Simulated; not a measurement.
# The cost of calculations on C4H5BrN2O

C4H5BrN2O (SMILES NC(=O)C=NC=CBr) has 13 atoms, and is taken here as neutral and with spin multiplicity 1. A run at the CCSD(T)/def2-SVP level (155 basis functions) finished in 63 s, on 4 threads of an Arm Neoverse V1.

Neighbour distances include: C–Br 1.88 Å, C–O 1.22 Å, C–N 1.27 to 1.37 Å, C–C 1.35 to 1.52 Å. Single points, run with an electronic-structure code. Each one ran with 4 threads of an Arm Neoverse V1.

| Method | Basis | Energy (hartree) | Correlation energy (hartree) | Wall time | Notes |
| --- | --- | --- | --- | --- | --- |
| MP2 | def2-TZVPP (335 functions) | −2912.19400 | −1.54490 | 13 s | 16 frozen orbitals |
| CCSD(T) | def2-SVP (155 functions) | −2911.28600 | −1.34557 | 63 s | 16 frozen orbitals |

No cost ratio is given, since the runs differ in settings.

Another geometry was used too. Neighbour distances include: C–Br 1.90 Å, C–O 1.21 Å, C–N 1.26 to 1.35 Å, C–C 1.34 to 1.51 Å. Single point, computed with an electronic-structure code. Settings: def2-SVP (155 functions); no search from other starts. r²SCAN-D4 took 2.3 s on 4 threads of an Arm Neoverse V1. Result: energy −2913.52654 hartree.

The CCSD(T)/def2-SVP run was launched with `dft run input.yaml --threads 4 --pin off --max-ram 7830MiB --events-out events.jsonl --progress --plain --runs-dir runs`.

Times are wall-clock times, each measured once on a shared host, where other jobs can slow it. The times of the program are those of a development build of December 2026. Unless noted, its times include a search for a lower state from other starts. Results belong to these settings; their convergence is not shown here.
